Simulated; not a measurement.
# The cost of calculations on SiO2

The system is a crystal of composition SiO2. A relaxation of cell and atoms at the HSE06 level (12 atoms, 3×3×3 k mesh) took 83 s, on 4 threads of an Intel Xeon 6975P-C (Granite Rapids). Every run below took under five minutes.

Starting cell: 12 atoms, space group Pbcn, edges of 4.097, 5.046 and 4.495 Å, angles of 90°, 7.74 Å³ per atom. Relaxations of cell and atoms, run with an electronic-structure code. Further output: fields on a grid. Settings: plane waves to 600 eV with PAW; no spin polarisation.
- PBE (6×5×5 mesh): 36 s on 4 threads of an Intel Xeon at 2.7 GHz; relaxed volume 7.89 Å³/atom, gap 5.28 eV
- r²SCAN (6×5×5 mesh): 60 s on 4 threads of an Intel Xeon Platinum 8259CL (Cascade Lake); relaxed volume 7.65 Å³/atom, gap 6.75 eV
- HSE06 (3×3×3 mesh): 83 s on 4 threads of an Intel Xeon 6975P-C (Granite Rapids); relaxed volume 7.61 Å³/atom, gap 7.99 eV

No ratio to PBE is drawn for r²SCAN or HSE06, since the runs differ in hardware or settings. The cell relaxes to 7.65 Å³ per atom with r²SCAN, against 7.89 with PBE.

Another cell: 12 atoms, space group Pbcn, edges of 5.030, 4.071 and 4.483 Å, angles of 90°, 7.65 Å³ per atom. Single points with forces, stress and bands on a path, computed with an electronic-structure code. Settings: no spin polarisation. Hardware for each run: one NVIDIA H100 GPU and 2 threads of an AMD EPYC 7R13 (Zen 3).
- PBE (plane waves to 420 eV with PAW; 6×6×6 mesh): 2.3 s; gap 5.81 eV, pressure 9.7 GPa, largest force 0.101 eV/Å
- r²SCAN (plane waves to 500 eV with PAW; 6×6×6 mesh; also fields on a grid): 4.7 s; gap 6.75 eV, pressure 0.0 GPa, largest force 0.003 eV/Å
- HSE06 (plane waves to 420 eV with PAW; 4×4×4 mesh): 30 s; gap 7.86 eV, pressure −2.1 GPa, largest force 0.063 eV/Å

No ratio to PBE is drawn for r²SCAN or HSE06, since the runs differ in settings.

The HSE06 (relaxation) run was launched with `dft run input.yaml --threads 4 --pin off --max-ram 10240MiB --backend cpu --events-out ev --progress --plain --runs-dir out`.

Each time is the wall time of a single run on a host shared with other jobs, which makes it rough. Other jobs may have used the GPU too. The program was a development build of December 2026, and later builds may differ in speed. Gaps are read on the k mesh, which can miss the band edges. Results belong to these settings; their convergence is not shown here.
